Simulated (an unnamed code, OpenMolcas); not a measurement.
AlBNH5 at 15 levels of theory: results, times and hardware

AlBNH5 (SMILES B[NH][AlH2]) has 8 atoms, and is taken here as neutral and with spin multiplicity 1. A run at the CCSD(T)/def2-TZVPP level (174 basis functions) finished in 15 s in the unnamed code, on 2 threads of an Arm Neoverse V2.

Neighbour distances include: Al–N 1.80 Å, B–N 1.40 Å, Al–H 1.58 Å, N–H 1.01 Å. Single points, run with the unnamed code. Each run used 2 threads of an Arm Neoverse V2.

Method     Basis                       Energy (hartree)  Correlation energy (hartree)  HOMO–LUMO gap (eV)  Dipole (D)  Wall time  Notes
LDA        def2-TZVPP (174 functions)  −323.28353        –                             4.76                –           0.80 s
revPBE-D4  def2-TZVPP (174 functions)  −325.05014        –                             5.09                –           1.3 s
B97M-V     def2-TZVPP (174 functions)  −325.06913        –                             5.56                –           5.5 s
r²SCAN-D4  def2-TZVPP (174 functions)  −325.04010        –                             5.69                1.41        2.9 s      also forces
HSE06-D4   def2-TZVPP (174 functions)  −324.88854        –                             6.39                –           1.8 s
LC-ωPBE    def2-TZVPP (174 functions)  −324.98084        –                             12.02               –           1.6 s
PBE0-D4    def2-TZVPP (174 functions)  −324.90020        –                             7.16                –           1.6 s
B2PLYP     def2-TZVPP (174 functions)  −324.93246        –                             –                   –           2.6 s      7 frozen orbitals
MP2        def2-QZVPP (334 functions)  −324.49406        −0.42562                      –                   –           8.5 s      7 frozen orbitals
RPA@PBE    def2-TZVPP (174 functions)  −324.73864        −0.71553                      –                   –           3.8 s      7 frozen orbitals
CCSD(T)    def2-TZVPP (174 functions)  −324.50485        −0.44800                      –                   –           15 s       7 frozen orbitals

With matching settings and hardware, B2PLYP/def2-TZVPP took about 2.0 times as long as revPBE-D4/def2-TZVPP, RPA@PBE/def2-TZVPP about 2.9 times and CCSD(T)/def2-TZVPP about 12 times. No ratio to revPBE-D4/def2-TZVPP is drawn for r²SCAN-D4/def2-TZVPP or MP2/def2-QZVPP, since the runs differ in settings.

Another geometry was used too. Neighbour distances include: Al–N 1.81 Å, B–N 1.41 Å, Al–H 1.54 Å, N–H 1.02 Å. Single points, computed with OpenMolcas 26.06. Each run used 1 thread of an Arm Neoverse V1.

Method   Basis                     Energy (hartree)  Correlation energy (hartree)  HOMO–LUMO gap (eV)  Dipole (D)  Notes
SVWN5    6-31G (41 functions)      −323.17654        –                             4.71                1.50        also forces
r²SCAN   6-31G (41 functions)      −324.93130        –                             5.58                1.39        also forces
HF       def2-SVP (71 functions)   −323.87306        –                             13.14               1.16        also forces
PBE0     def2-SVP (71 functions)   −324.71169        –                             7.11                1.36        also forces
MP2      ANO-S-VDZ (41 functions)  −324.13857        −0.19050                      –                   –           7 frozen orbitals; Cholesky decomposition; also forces
CCSD(T)  6-31+G* (68 functions)    −324.32667        −0.33251                      –                   –           7 frozen orbitals

The CCSD(T)/def2-TZVPP run was launched with:
    dft run in.yaml --threads 2 --pin off --events-out ev --progress --plain --max-ram 4352MiB

Each time is the wall time of a single run on a shared host, where other jobs can slow it. The times of the unnamed code are those of a development build of December 2026. Unless noted, its times include a search for a lower state from other starts. Results belong to these settings; their convergence is not shown here.
